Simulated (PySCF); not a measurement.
# What PBE and ωB97X cost for YNH6O3

YNH6O3 has 11 atoms, and is taken here as neutral and with spin multiplicity 1. A run at the ωB97X level (117 basis functions) finished in 6.0 s in PySCF, on 2 threads of an AMD EPYC 9R45 (Zen 5), building on an earlier run. Every run below took under ten seconds.

Neighbour distances: Y–O 2.05 Å, Y–N 2.49 Å, O–H 0.95 to 0.96 Å, N–H 1.02 Å. Single points with forces, run with PySCF 2.14.0. Settings: Y def2-SVP with ECP28, O def2-SVP, H def2-SVP, N def2-SVP (117 functions); density fitting; started from an earlier run. Each run used 2 threads of an AMD EPYC 9R45 (Zen 5).

| Method | Energy (hartree) | HOMO–LUMO gap (eV) | Dipole (D) | Wall time |
| --- | --- | --- | --- | --- |
| PBE | −322.05833 | 4.29 | 4.17 | 5.2 s |
| ωB97X | −322.30044 | 10.88 | 4.25 | 6.0 s |

No cost ratio is given, because of a start from an earlier run.

The ωB97X run was launched with `OMP_NUM_THREADS=2 python run.py`.

Times are wall-clock times, each measured once on a shared host, where other jobs can slow it. Results belong to these settings; their convergence is not shown here.
